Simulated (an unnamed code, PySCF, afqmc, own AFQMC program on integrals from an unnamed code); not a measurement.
# Timings for SiH3O: PBE, CCSDT(Q) and more

SiH3O (SMILES O[SiH2]) has 5 atoms, and is taken here as neutral and with spin multiplicity 2. A run at the CCSDT(Q)/cc-pVDZ level (47 basis functions) finished in 13 s in the unnamed code, on one NVIDIA H100 GPU and 1 thread of an AMD EPYC 7R13 (Zen 3).

Neighbour distances: Si–O 1.64 Å, Si–H 1.45 to 1.46 Å, O–H 0.95 Å. Single points, computed with the unnamed code. Settings: STO-3G (17 functions); unrestricted. Hardware for each run: 1 thread of an Arm Neoverse V1.

| Method | Energy (hartree) | Correlation energy (hartree) | Wall time | Notes |
| --- | --- | --- | --- | --- |
| BLYP | −361.95848 | – | 1.5 s |  |
| PBE | −361.77555 | – | 1.5 s |  |
| r²SCAN | −361.97659 | – | 3.9 s |  |
| HF | −361.12545 | – | 0.10 s |  |
| B3LYP | −362.02773 | – | 1.6 s |  |
| HSE06 | −361.82559 | – | 2.0 s |  |
| ωB97M-V | −362.04007 | – | 23 s |  |
| B2PLYP | −361.77662 | – | 1.8 s | 6 frozen orbitals |
| MP2 | −361.18984 | −0.06438 | 0.12 s | 6 frozen orbitals |
| RPA@PBE | −361.26864 | −0.16435 | 1.8 s | 6 frozen orbitals |
| CCSD(T) | −361.21469 | −0.08924 | 0.22 s | 6 frozen orbitals |
| CCSDT | −361.21519 | −0.08974 | 0.52 s | 6 frozen orbitals |
| CCSDT(Q) | −361.21517 | −0.08972 | 0.76 s | 6 frozen orbitals |
| CCSDTQ | −361.21515 | −0.08969 | 29 s | 6 frozen orbitals |
| full CI | −361.21513 | – | 2.2 s | 6 frozen orbitals |

No ratio to PBE is drawn for the higher levels, because of different settings or searches for a lower state. CCSDTQ lies 0.46 millihartree below CCSD(T).

Another geometry was used too. Neighbour distances: Si–O 1.65 Å, Si–H 1.49 to 1.50 Å, O–H 0.96 Å. The geometry need not be a minimum. Single points, run with afqmc (an in-house AFQMC program). Settings: cc-pVDZ (47 functions); unrestricted; 13 correlated electrons; integrals made beforehand.

| Method | Energy (hartree) | Hardware | Notes |
| --- | --- | --- | --- |
| AFQMC/HF | −365.83900 | 1 thread, Arm Neoverse V2 | phaseless, with the HF trial state; statistical error 2.76 millihartree |
| AFQMC/HF | −365.83889 | 1 × NVIDIA H100 + 2 threads, AMD EPYC 7R13 (Zen 3) | phaseless, with the HF trial state; statistical error 1.03 millihartree |

Neighbour distances: Si–O 1.64 Å, Si–H 1.45 to 1.46 Å, O–H 0.95 Å. Single points, run with PySCF 2.14.0. Settings: STO-3G (17 functions); unrestricted. Each one ran with 1 thread of an Arm Neoverse V2.

| Method | Energy (hartree) | Correlation energy (hartree) | Dipole (D) | Notes |
| --- | --- | --- | --- | --- |
| PBE | −361.77555 | – | 1.36 |  |
| r²SCAN | −361.97660 | – | 1.36 |  |
| B3LYP | −362.02773 | – | 1.35 |  |
| B2PLYP | −361.77662 | – | – | 6 frozen orbitals |
| MP2 | −361.18984 | −0.06438 | – | 6 frozen orbitals |
| CISD | −361.20999 | −0.08454 | – | 6 frozen orbitals |
| CCSD(T) | −361.21469 | −0.08924 | – | 6 frozen orbitals |
| CCSDT | −361.21519 | −0.08974 | – | 6 frozen orbitals |

CCSDT lies 0.50 millihartree below CCSD(T).

Neighbour distances: Si–O 1.65 Å, Si–H 1.49 to 1.50 Å, O–H 0.96 Å. Single points, computed with the unnamed code. Settings: unrestricted.

| Method | Basis | Energy (hartree) | Correlation energy (hartree) | Wall time | Hardware | Notes |
| --- | --- | --- | --- | --- | --- | --- |
| PBE | cc-pVDZ (47 functions) | −366.25398 | – | 1.1 s | 1 thread, Arm Neoverse V1 |  |
| CCSD(T) | def2-TZVPP (115 functions) | −365.96925 | −0.38293 | 7.5 s | 1 × NVIDIA H100 + 1 thread, AMD EPYC 7R13 (Zen 3) | 6 frozen orbitals |
| CCSDT(Q) | cc-pVDZ (47 functions) | −365.83740 | −0.30668 | 13 s | 1 × NVIDIA H100 + 1 thread, AMD EPYC 7R13 (Zen 3) | 6 frozen orbitals |

No ratio to PBE/cc-pVDZ is drawn for CCSD(T)/def2-TZVPP or CCSDT(Q)/cc-pVDZ, since the runs differ in hardware or settings.

The CCSDT(Q)/cc-pVDZ run was launched with `dft run in.yaml --threads 1 --pin off --events-out ev --progress --plain --max-ram 24576MiB --backend cuda --devices 0, --max-vram 18GiB`.

Times are wall-clock times, each measured once on a shared host, where other jobs can slow it. Other jobs may have used the GPU too. The times of the unnamed code are those of a development build of December 2026. Unless noted, its times include a search for a lower state from other starts. Results belong to these settings; their convergence is not shown here.
